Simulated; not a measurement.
# Timings for CH6SSi2: LDA and BHLYP

CH6SSi2 has 10 atoms, and is taken here with a charge of −1 and with spin multiplicity 2. A run at the BHLYP-D3(BJ)/def2-TZVPD level (223 basis functions) took 65 s, on 2 threads of an Arm Neoverse V1. Every run below took under five minutes.

Neighbour distances include: Si–S 2.08 Å, C–S 1.88 Å, Si–C 1.84 to 1.86 Å, Si–H 1.48 to 1.49 Å. Single point with forces, run with an electronic-structure code. Settings: def2-TZVPD (223 functions); unrestricted. BHLYP-D3(BJ) took 65 s on 2 threads of an Arm Neoverse V1. Result: energy −1018.88750 hartree.

Another geometry was used too. Neighbour distances: Si–S 2.03 Å, C–S 1.68 Å, Si–C 1.70 to 1.74 Å, Si–H 1.34 to 1.70 Å. No bond of normal length joins CH5SSi2 and H, which come within 1.40 Å. The geometry need not be a minimum. Single point, run with an electronic-structure code. Settings: aug-pcseg-2 (334 functions); restricted open-shell. LDA took 79 s on 2 threads of an Arm Neoverse V1. Result: energy −1014.76813 hartree.

The BHLYP-D3(BJ)/def2-TZVPD run was launched with `dft run in.yaml --threads 2 --pin off --events-out ev --progress --plain --max-ram 4352MiB`.

Times are wall-clock times, each measured once on a host shared with other jobs, which makes it rough. The times of the program are those of a development build of December 2026. Unless noted, its times include a search for a lower state from other starts. Results belong to these settings; their convergence is not shown here.
